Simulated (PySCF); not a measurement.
# The cost of calculations on C4H13BSi2

C4H13BSi2 (SMILES CC1CBC[SiH2][SiH2]1) has 20 atoms, and is taken here as neutral and with spin multiplicity 1. An NMR calculation at the WP04/pcSseg-1 level (198 basis functions) needed 37 s in PySCF, on 1 thread of an Arm Neoverse V2. Every run below took under a minute.

Neighbour distances include: Si–Si 2.31 Å, Si–C 1.92 Å, C–C 1.53 to 1.54 Å, B–C 1.55 to 1.58 Å. NMR calculations, computed with PySCF 2.14.0 (with in-house routines). Settings: pcSseg-1 (198 functions); density fitting; continuum solvent, acetonitrile. Each one ran with 1 thread of an Arm Neoverse V2.
- PW91: 22 s; mean C shielding 154.9 ppm, mean H shielding 28.87 ppm, HOMO–LUMO gap 4.67 eV
- WP04 (also field gradients and fields on a grid): 37 s; mean C shielding 151.6 ppm, mean H shielding 29.69 ppm, HOMO–LUMO gap 6.17 eV

No cost ratio is given, since the runs differ in settings.

Times are wall-clock times, each measured once on a shared host, where other jobs can slow it. The results hold for the settings shown, and need not be converged.
